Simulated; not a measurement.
# The cost of calculations on TiOF

TiOF has 3 atoms, and is taken here as neutral and with spin multiplicity 8, which need not be its ground state. A run at the CCSDT(Q)/def2-SVP level (59 basis functions) needed 23 s, on one NVIDIA H100 GPU and 2 threads of an AMD EPYC 7R13 (Zen 3). Every run below took under five minutes.

Neighbour distances: Ti–F 1.81 Å, Ti–O 2.57 Å. Single points, computed with an electronic-structure code. Settings: def2-SVP (59 functions); unrestricted.

| Method | Energy (hartree) | Correlation energy (hartree) | Wall time | Hardware | Notes |
| --- | --- | --- | --- | --- | --- |
| PBE | −1023.40905 | – | 51 s | 1 thread, AMD EPYC 7R13 (Zen 3) |  |
| B97M-V | −1023.53974 | – | 3.5 min | 1 thread, AMD EPYC 7R13 (Zen 3) |  |
| r²SCAN | −1023.70970 | – | 2.9 min | 1 thread, AMD EPYC 7R13 (Zen 3) |  |
| HF | −1022.17653 | – | 11 s | 1 thread, AMD EPYC 7R13 (Zen 3) |  |
| B3LYP | −1023.81839 | – | 31 s | 1 thread, AMD EPYC 7R13 (Zen 3) |  |
| PBE0 | −1023.43838 | – | 57 s | 1 thread, AMD EPYC 7R13 (Zen 3) |  |
| ωB97M-V | −1023.69609 | – | 3.6 min | 1 thread, AMD EPYC 7R13 (Zen 3) |  |
| B2PLYP | −1023.41313 | – | 44 s | 1 thread, AMD EPYC 7R13 (Zen 3) | 11 frozen orbitals |
| RPA@PBE | −1022.70629 | −0.64845 | 1.8 min | 1 thread, AMD EPYC 7R13 (Zen 3) | 11 frozen orbitals |
| CCSD(T) | −1022.48336 | −0.30683 | 1.8 min | 1 thread, AMD EPYC 7R13 (Zen 3) | 11 frozen orbitals |
| CCSDT(Q) | −1022.48433 | −0.30779 | 23 s | 1 × NVIDIA H100 + 2 threads, AMD EPYC 7R13 (Zen 3) | 11 frozen orbitals |

No ratio to PBE is drawn for the higher levels, because of different hardware or searches for a lower state. CCSDT(Q) lies 0.97 millihartree below CCSD(T).

The CCSDT(Q) run was launched with `dft run in.yaml --threads 2 --pin off --events-out ev --progress --plain --max-ram 16896MiB --backend cuda --devices 0, --max-vram 18GiB`.

Times are wall-clock times, each measured once on a host shared with other jobs, which makes it rough. Other jobs may have used the GPU too. The program was a development build of December 2026, and later builds may differ in speed. Unless noted, its times include a search for a lower state from other starts. The results hold for the settings shown, and need not be converged.
